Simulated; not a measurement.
# How long does r²SCAN take for CH6F2Si2?

CH6F2Si2 (SMILES C=[SiH2].F[SiH2]F) has 11 atoms, and is taken here as neutral and with spin multiplicity 1. A run at the r²SCAN-D4/def2-SVP level (108 basis functions) needed 1.7 s, on 2 threads of an Arm Neoverse V2. Every run below took under ten seconds.

Neighbour distances: Si–F 1.59 to 1.60 Å, Si–C 1.75 Å, Si–H 1.44 to 1.46 Å, C–H 1.08 Å. No bond of normal length joins CH4Si and SiH2F2, which come within 2.80 Å. Single points, run with an electronic-structure code. Hardware for each run: 2 threads of an Arm Neoverse V2.

| Method | Basis | Energy (hartree) | Wall time | Notes |
| --- | --- | --- | --- | --- |
| r²SCAN-D4 | def2-SVP (108 functions) | −819.88836 | 1.7 s | no search from other starts |
| HF | STO-3G (39 functions) | −808.08092 | 0.14 s |  |

No ratio is drawn from the two times, since the runs differ in settings.

The r²SCAN-D4/def2-SVP run was launched with `dft run input.yaml --threads 2 --pin off --max-ram 4350MiB --events-out events.jsonl --progress --plain --runs-dir runs`.

Each time is the wall time of a single run on a shared host, where other jobs can slow it. The program was a development build of December 2026, and later builds may differ in speed. Unless noted, its times include a search for a lower state from other starts. The results hold for the settings shown, and need not be converged.
